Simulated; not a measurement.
# What PBE and HSE06 cost for Hf4Si3O16

The system is a supercell of composition Hf4Si3O16 with a charge of −3 per cell. A run at the HSE06 level (23 atoms, 1×1×1 shifted k mesh) took 64 s, on 8 threads of an Intel Xeon Platinum 8488C (Sapphire Rapids). Every run below took under five minutes.

Cell: 23 atoms, edges of 6.647, 6.647 and 6.015 Å, angles of 90°, 11.55 Å³ per atom. Single points with forces, computed with an electronic-structure code. Settings: spin-polarised; total moment held.
- PBE (plane waves to 420 eV with PAW (an earlier set); 2×2×2 shifted mesh): 11 s on 8 threads of an Intel Xeon Platinum 8488C (Sapphire Rapids); gap 0.24 eV, largest force 0.108 eV/Å, net moment 1.00 μB
- r²SCAN (plane waves to 500 eV with PAW (an earlier set); 1×1×1 shifted mesh): 11 s on 8 threads of an Intel Xeon Platinum 8488C (Sapphire Rapids); gap 0.32 eV, largest force 0.364 eV/Å, net moment 1.00 μB
- HSE06 (plane waves to 420 eV with PAW (an earlier set); 1×1×1 shifted mesh): 64 s on 8 threads of an Intel Xeon Platinum 8488C (Sapphire Rapids); gap 0.87 eV, largest force 0.496 eV/Å, net moment 1.00 μB
- HSE06 (plane waves to 420 eV with PAW (an earlier set); 1×1×1 shifted mesh): 9.6 s on one NVIDIA H100 GPU and 2 threads of an AMD EPYC 7R13 (Zen 3); gap 0.87 eV, largest force 0.496 eV/Å, net moment 1.00 μB

No ratio to PBE is drawn for r²SCAN, HSE06 (CPU) or HSE06 (GPU), since the runs differ in hardware or settings. At one k point in this cell, the results of HSE06 (CPU) and HSE06 (GPU) may be off.

The HSE06 (CPU) run was launched with `dft run input.yaml --threads 8 --pin off --max-ram 19783MiB --backend cpu --events-out ev --progress --plain --runs-dir out`.

Times are wall-clock times, each measured once on a shared host, where other jobs can slow it. Other jobs may have used the GPU too. The program was a development build of December 2026, and later builds may differ in speed. With spin, its times can include a search for a lower state. Gaps lie between the cell's highest filled and lowest empty level on the k mesh. The 1×1×1 mesh is coarse, and a denser one would cost more. Results belong to these settings; their convergence is not shown here.
